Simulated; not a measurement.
How long does r²SCAN take for C3H10BeSi?

C3H10BeSi (SMILES [BeH][SiH2]C(C)C) has 15 atoms, and is taken here as neutral and with spin multiplicity 1. A run at the r²SCAN-D4/def2-SVP level (119 basis functions) needed 2.4 s, on 2 threads of an Intel Xeon at 2.7 GHz. Every run below took under ten seconds.

Neighbour distances include: Si–C 1.92 Å, Be–Si 2.17 Å, C–C 1.52 Å, Si–H 1.48 Å. Single points, run with an electronic-structure code. Each one ran with 2 threads of an Intel Xeon at 2.7 GHz.

Method     Basis                     Energy (hartree)  Wall time  Notes
r²SCAN-D4  def2-SVP (119 functions)  −424.22008        2.4 s      no search from other starts
HF         STO-3G (39 functions)     −418.07005        0.37 s

No ratio is drawn from the two times, since the runs differ in settings.

The r²SCAN-D4/def2-SVP run was launched with:
    dft run input.yaml --threads 2 --pin off --max-ram 4350MiB --events-out events.jsonl --progress --plain --runs-dir runs

Each time is the wall time of a single run on a shared host, where other jobs can slow it. The times of the program are those of a development build of December 2026. Unless noted, its times include a search for a lower state from other starts. The results hold for the settings shown, and need not be converged.
